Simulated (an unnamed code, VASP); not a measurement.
# YBBr6: PBEsol and r²SCAN

The system is a periodic cell of composition YBBr6. A relaxation of cell and atoms at the r²SCAN+rVV10 level (8 atoms, 6×6×6 k mesh) finished in 69 s in the unnamed code, on 4 threads of an Arm Neoverse V1.

Starting cell: 8 atoms, edges of 7.135 Å, angles of 120.1°, 120.1° and 89.8°, 32.06 Å³ per atom. Relaxation of cell and atoms, run with the unnamed code. Settings: plane waves to 500 eV with PAW; a 6×6×6 k mesh; no spin polarisation. r²SCAN+rVV10 took 69 s on 4 threads of an Arm Neoverse V1. Result: relaxed volume 32.70 Å³/atom, gap 0.69 eV.

The cell is the same as at the start above. Single point with forces and stress, run with VASP 6.6.1. Settings: plane waves to 500 eV with PAW (B, Br, Y_sv); a 4×4×4 k mesh; no spin polarisation. PBEsol result: gap 0.43 eV, pressure 0.0 GPa, largest force 0.011 eV/Å.

The r²SCAN+rVV10 run was launched with `dft run input.yaml --threads 4 --pin off --max-ram 4608MiB --backend cpu --events-out ev --progress --plain --runs-dir out`.

Each time is the wall time of a single run on a host shared with other jobs, which makes it rough. The times of the unnamed code are those of a development build of December 2026. Gaps are read on the k mesh, which can miss the band edges. The results hold for the settings shown, and need not be converged.
